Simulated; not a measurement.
# The cost of calculations on CNaOSi

CNaOSi (SMILES [C][Si]1[O][Na]1) has 4 atoms, and is taken here as neutral and with spin multiplicity 2. A run at the r²SCAN-D4/def2-SVP level (61 basis functions) took 11 s, on 1 thread of an Arm Neoverse N1. Every run below took under a minute.

Neighbour distances: Na–Si 2.94 Å, Si–O 1.54 Å, Si–C 1.73 Å, Na–O 1.90 Å. Single points, computed with an electronic-structure code. Settings: unrestricted. Hardware for each run: 1 thread of an Arm Neoverse N1.
- r²SCAN-D4 (def2-SVP, 61 functions; no search from other starts): 11 s; energy −564.61374 hartree
- HF (STO-3G, 28 functions): 2.6 s; energy −556.43834 hartree

No cost ratio is given, since the runs differ in settings. ⟨S²⟩ of the unrestricted determinant reaches 1.54, against 0.75 for a pure spin state.

The r²SCAN-D4/def2-SVP run was launched with `dft run input.yaml --threads 1 --pin off --max-ram 2610MiB --events-out events.jsonl --progress --plain --runs-dir runs`.

Each time is the wall time of a single run on a host shared with other jobs, which makes it rough. The program was a development build of December 2026, and later builds may differ in speed. Unless noted, its times include a search for a lower state from other starts. The results hold for the settings shown, and need not be converged.
